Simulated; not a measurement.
CuZn2: results and run times by method

The system is a crystal of composition CuZn2. A run at the r²SCAN level (3 atoms, 12×12×18 k mesh) needed 1.8 min, on 1 thread of an Intel Xeon Platinum 8488C (Sapphire Rapids). Every run below took under five minutes.

Cell: 3 atoms, space group P-6m2, edges of 4.262, 4.262 and 2.608 Å, angles of 90°, 90° and 120°, 13.68 Å³ per atom. Single points with forces, stress, bands on a path, DOS, Bader charges, populations and fields on a grid, run with an electronic-structure code. Settings: a 12×12×18 k mesh; no spin polarisation. Each one ran with 1 thread of an Intel Xeon Platinum 8488C (Sapphire Rapids).

Method  Basis        Gap (eV)  Pressure (GPa)  Wall time
PBE     PAW, 420 eV  none      0.0             63 s
r²SCAN  PAW, 500 eV  none      −5.1            1.8 min

No cost ratio is given, since the runs differ in settings.

The r²SCAN run was launched with:
    dft run input.yaml --threads 1 --pin off --max-ram 2560MiB --backend cpu --events-out ev --progress --plain --runs-dir out

Each time is the wall time of a single run on a host shared with other jobs, which makes it rough. The times of the program are those of a development build of December 2026. Results belong to these settings; their convergence is not shown here.
